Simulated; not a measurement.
# C2H7FOSi at 11 levels of theory: results, times and hardware

C2H7FOSi (SMILES CC(O)(F)[SiH3]) has 12 atoms, and is taken here as neutral and with spin multiplicity 1. A run at the CCSD(T)/def2-TZVPP level (264 basis functions) took 85 s, on 4 threads of an Intel Xeon Platinum 8581C (Emerald Rapids). Every run below took under five minutes.

Neighbour distances include: Si–C 1.92 Å, C–F 1.41 Å, C–O 1.39 Å, C–C 1.50 Å. Single points, computed with an electronic-structure code. Each run used 4 threads of an Intel Xeon Platinum 8581C (Emerald Rapids).

| Method | Basis | Energy (hartree) | Correlation energy (hartree) | HOMO–LUMO gap (eV) | Dipole (D) | Wall time | Notes |
| --- | --- | --- | --- | --- | --- | --- | --- |
| BLYP-D4 | def2-TZVPP (264 functions) | −545.04067 | – | 6.00 | – | 1.4 s |  |
| revPBE-D4 | def2-TZVPP (264 functions) | −544.97402 | – | 6.04 | – | 1.2 s |  |
| B97M-V | def2-TZVPP (264 functions) | −544.95995 | – | 6.57 | – | 4.5 s |  |
| r²SCAN-D4 | def2-TZVPP (264 functions) | −544.94181 | – | 6.74 | 1.24 | 2.6 s | also forces |
| HSE06-D4 | def2-TZVPP (264 functions) | −544.68449 | – | 7.50 | – | 2.0 s |  |
| PBE0-D4 | def2-TZVPP (264 functions) | −544.70405 | – | 8.27 | – | 2.0 s |  |
| ωB97X-V | def2-TZVPP (264 functions) | −544.96904 | – | 12.62 | – | 4.1 s |  |
| PBE-QIDH | def2-TZVPP (264 functions) | −544.57938 | – | – | – | 3.4 s | 9 frozen orbitals |
| MP2 | def2-QZVPP (508 functions) | −544.21336 | −1.03820 | – | – | 15 s | 9 frozen orbitals |
| RPA@PBE | def2-TZVPP (264 functions) | −544.66031 | −1.57177 | – | – | 3.0 s | 9 frozen orbitals |
| CCSD(T) | def2-TZVPP (264 functions) | −544.19526 | −1.04067 | – | – | 85 s | 9 frozen orbitals |

At the same numerical settings on the same kind of machine, PBE-QIDH/def2-TZVPP took about 2.5 times as long as BLYP-D4/def2-TZVPP, RPA@PBE/def2-TZVPP about 2.2 times and CCSD(T)/def2-TZVPP about 63 times. No ratio to BLYP-D4/def2-TZVPP is drawn for r²SCAN-D4/def2-TZVPP or MP2/def2-QZVPP, since the runs differ in settings.

The CCSD(T)/def2-TZVPP run was launched with `dft run in.yaml --threads 4 --pin off --events-out ev --progress --plain --max-ram 10444MiB`.

Times are wall-clock times, each measured once on a host shared with other jobs, which makes it rough. The times of the program are those of a development build of December 2026. Unless noted, its times include a search for a lower state from other starts. The results hold for the settings shown, and need not be converged.
